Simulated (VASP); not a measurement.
# Timings for TiBiTe3: PBE and r²SCAN

The system is a crystal of composition TiBiTe3. A run at the r²SCAN level (5 atoms, 8×8×8 k mesh) finished in 18 min in VASP, with 1 MPI rank on an AMD EPYC (Zen 5).

Cell: 5 atoms, space group Pm-3m, edges of 5.810 Å, angles of 90°, 39.22 Å³ per atom. Single points, computed with VASP 6.6.1. Settings: an 8×8×8 k mesh; no spin polarisation. Each one ran with 1 MPI rank on an AMD EPYC (Zen 5).
- PBE (plane waves to 500 eV with PAW (Bi_d, Te, Ti_sv)): 3.6 min; no gap, pressure 0.0 GPa
- r²SCAN (plane waves to 550 eV with PAW (Bi_d, Te, Ti_sv)): 18 min; no gap, pressure −0.4 GPa

No ratio is drawn from the two times, since the runs differ in settings. The time of r²SCAN includes a first step with PBE, which took 4.6 min.

Each step of the r²SCAN run was launched with `mpirun -np 1 vasp_std > vasp.out`.

Times are wall-clock times, each measured once on a host shared with other jobs, which makes it rough. The results hold for the settings shown, and need not be converged.
